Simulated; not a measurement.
# CH8Sn2 at 2 levels of theory: results, times and hardware

CH8Sn2 has 11 atoms, and is taken here with a charge of +1 and with spin multiplicity 2. A run at the PBE0-D4/def2-TZVP level (179 basis functions) finished in 5.5 s, on 4 threads of an Intel Xeon at 2.7 GHz, building on an earlier run. Every run below took under ten seconds.

Neighbour distances: Sn–Sn 3.43 Å, Sn–C 2.29 Å, Sn–H 1.70 to 1.71 Å, C–H 1.10 Å. Single points, computed with an electronic-structure code. Settings: def2-TZVP (179 functions); unrestricted; no search from other starts; core potential; started from an earlier run. Each one ran with 4 threads of an Intel Xeon at 2.7 GHz.
- PBE-D4: 3.4 s; energy −471.07536 hartree
- PBE0-D4: 5.5 s; energy −471.10740 hartree

No ratio is drawn from the two times, because of a start from an earlier run.

The PBE0-D4 run was launched with `dft run in.yaml --threads 4 --pin off --events-out ev --progress --plain --max-ram 3916MiB`.

Each time is the wall time of a single run on a host shared with other jobs, which makes it rough. The program was a development build of December 2026, and later builds may differ in speed. Results belong to these settings; their convergence is not shown here.
